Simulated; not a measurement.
Timings for GaH: PBE, full CI and more

GaH has 2 atoms, and is taken here with a charge of +1 and with spin multiplicity 4, which need not be its ground state. A run at the full CI/cc-pVQZ level (98 basis functions) finished in 6.0 s, on 1 thread of an Arm Neoverse V2.

Neighbour distances: Ga–H 1.61 Å. Single points, computed with an electronic-structure code. Hardware for each run: 1 thread of an Arm Neoverse V2.

Method    Basis                   Energy (hartree)  Correlation energy (hartree)  Wall time  Notes
PBE       cc-pVQZ (98 functions)  −1924.59096       –                             2.0 s      unrestricted
r²SCAN    cc-pVQZ (98 functions)  −1924.88177       –                             4.5 s      unrestricted
HF        cc-pVQZ (98 functions)  −1923.36487       –                             0.75 s     unrestricted
B3LYP     cc-pVQZ (98 functions)  −1924.93339       –                             2.4 s      unrestricted
PBE0      cc-pVQZ (98 functions)  −1924.64017       –                             1.6 s      unrestricted
ωB97M-V   cc-pVQZ (98 functions)  −1924.77565       –                             8.5 s      unrestricted
B2PLYP    cc-pVQZ (98 functions)  −1924.48004       –                             2.6 s      14 frozen orbitals; unrestricted
RPA@PBE   cc-pVQZ (98 functions)  −1923.41499       −0.06900                      2.6 s      14 frozen orbitals; unrestricted
CCSD(T)   cc-pVQZ (98 functions)  −1923.37434       −0.00944                      3.0 s      14 frozen orbitals; unrestricted
CCSDT     cc-pVQZ (98 functions)  −1923.37435       −0.00946                      27 s       14 frozen orbitals; unrestricted
CCSDT(Q)  cc-pVDZ (32 functions)  −1923.29401       −0.00694                      1.2 s      14 frozen orbitals; unrestricted
full CI   cc-pVQZ (98 functions)  −1923.37288       –                             6.0 s      14 frozen orbitals; restricted open-shell

No ratio to PBE/cc-pVQZ is drawn for the higher levels, because of different settings or searches for a lower state.

The full CI/cc-pVQZ run was launched with:
    dft run in.yaml --threads 1 --pin off --events-out ev --progress --plain --max-ram 2393MiB

Times are wall-clock times, each measured once on a host shared with other jobs, which makes it rough. The program was a development build of December 2026, and later builds may differ in speed. Unless noted, its times include a search for a lower state from other starts. The results hold for the settings shown, and need not be converged.
